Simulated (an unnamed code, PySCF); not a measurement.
# C3H5Cl at 11 levels of theory: results, times and hardware

C3H5Cl has 9 atoms, and is taken here with a charge of +1 and with spin multiplicity 2. A run at the CCSD(T)/def2-TZVPP level (205 basis functions) needed 1.9 min in the unnamed code, on 4 threads of an Intel Xeon Platinum 8488C (Sapphire Rapids).

Neighbour distances: C–Cl 1.72 Å, C–C 1.32 to 1.49 Å, C–H 1.08 to 1.09 Å. Single points, computed with the unnamed code. Settings: unrestricted. Hardware for each run: 4 threads of an Intel Xeon Platinum 8488C (Sapphire Rapids).

| Method | Basis | Energy (hartree) | Correlation energy (hartree) | Wall time | Notes |
| --- | --- | --- | --- | --- | --- |
| PBE-D4 | def2-TZVPP (205 functions) | −576.88280 | – | 2.9 s |  |
| r²SCAN-D4 | def2-TZVPP (205 functions) | −577.12279 | – | 5.5 s |  |
| B3LYP-D4 | def2-TZVPP (205 functions) | −577.25271 | – | 3.6 s |  |
| PBE0-D4 | def2-TZVPP (205 functions) | −576.92963 | – | 3.6 s |  |
| ωB97M-V | def2-TZVPP (205 functions) | −577.13372 | – | 8.0 s |  |
| B2PLYP | def2-TZVPP (205 functions) | −576.97918 | – | 5.5 s | 8 frozen orbitals |
| MP2 | def2-QZVPP (391 functions) | −576.44690 | −0.68801 | 28 s | 8 frozen orbitals |
| CCSD(T) | def2-TZVPP (205 functions) | −576.46261 | −0.72195 | 1.9 min | 8 frozen orbitals |

No ratio to PBE-D4/def2-TZVPP is drawn for the higher levels, because of different settings or searches for a lower state.

Neighbour distances: C–Cl 1.72 Å, C–C 1.32 to 1.49 Å, C–H 1.08 to 1.09 Å. Single points, run with PySCF 2.14.0. Settings: cc-pVDZ (85 functions); unrestricted. Hardware for each run: 1 thread of an Arm Neoverse V2.

| Method | Energy (hartree) | Correlation energy (hartree) | Notes |
| --- | --- | --- | --- |
| PBE | −576.82170 | – |  |
| r²SCAN | −577.06881 | – |  |
| B3LYP | −577.18634 | – |  |
| CCSD(T) | −576.27037 | −0.57894 | 8 frozen orbitals |

The CCSD(T)/def2-TZVPP run was launched with `dft run in.yaml --threads 4 --pin off --events-out ev --progress --plain --max-ram 10444MiB`.

Times are wall-clock times, each measured once on a host shared with other jobs, which makes it rough. The unnamed code was a development build of December 2026, and later builds may differ in speed. Unless noted, its times include a search for a lower state from other starts. The results hold for the settings shown, and need not be converged.
